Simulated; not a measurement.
# NaSi2OCl2 at 2 levels of theory: results, times and hardware

NaSi2OCl2 has 6 atoms, and is taken here as neutral and with spin multiplicity 2. A run at the r²SCAN-D4/def2-SVP level (101 basis functions) needed 6.6 s, on 2 threads of an Arm Neoverse V1. Every run below took under ten seconds.

Neighbour distances include: Si–Cl 2.02 to 2.66 Å, Na–Cl 2.38 Å, Na–Si 2.78 to 2.83 Å, Si–O 1.60 to 1.66 Å. Single points, computed with an electronic-structure code. Settings: unrestricted. Each one ran with 2 threads of an Arm Neoverse V1.
- r²SCAN-D4 (def2-SVP, 101 functions; no search from other starts): 6.6 s; energy −1736.25945 hartree
- HF (STO-3G, 50 functions): 1.2 s; energy −1714.19973 hartree

No ratio is drawn from the two times, since the runs differ in settings.

The r²SCAN-D4/def2-SVP run was launched with `dft run input.yaml --threads 2 --pin off --max-ram 4350MiB --events-out events.jsonl --progress --plain --runs-dir runs`.

Times are wall-clock times, each measured once on a host shared with other jobs, which makes it rough. The program was a development build of December 2026, and later builds may differ in speed. Unless noted, its times include a search for a lower state from other starts. Results belong to these settings; their convergence is not shown here.
